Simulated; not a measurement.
# Timings for CH2Ge2O: r²SCAN and PBE0

CH2Ge2O (SMILES [CH2]1[Ge]2=[Ge]1[O]2) has 6 atoms, and is taken here as neutral and with spin multiplicity 3, which need not be its ground state. A run at the PBE0/def2-TZVPD level (203 basis functions) took 3.5 min, on 1 thread of an AMD EPYC (Zen 3).

Neighbour distances: Ge–Ge 2.82 Å, Ge–O 1.84 Å, Ge–C 2.03 Å, C–H 1.10 to 1.11 Å. Single point, computed with an electronic-structure code. Settings: def2-TZVPD (203 functions); unrestricted. PBE0 took 3.5 min on 1 thread of an AMD EPYC (Zen 3). Result: energy −4267.87578 hartree.

Another geometry was used too. Neighbour distances: Ge–Ge 2.82 Å, Ge–O 1.82 Å, Ge–C 2.06 Å, C–H 1.09 Å. Single point, computed with an electronic-structure code. Settings: def2-SVP (102 functions); unrestricted; no search from other starts. r²SCAN-D4 took 16 s on 1 thread of an AMD EPYC (Zen 3). Result: energy −4267.80573 hartree.

The PBE0/def2-TZVPD run was launched with `dft run input.yaml --threads 1 --pin off --max-ram 2610MiB --events-out events.jsonl --progress --plain --runs-dir runs`.

Times are wall-clock times, each measured once on a shared host, where other jobs can slow it. The program was a development build of December 2026, and later builds may differ in speed. Unless noted, its times include a search for a lower state from other starts. Results belong to these settings; their convergence is not shown here.
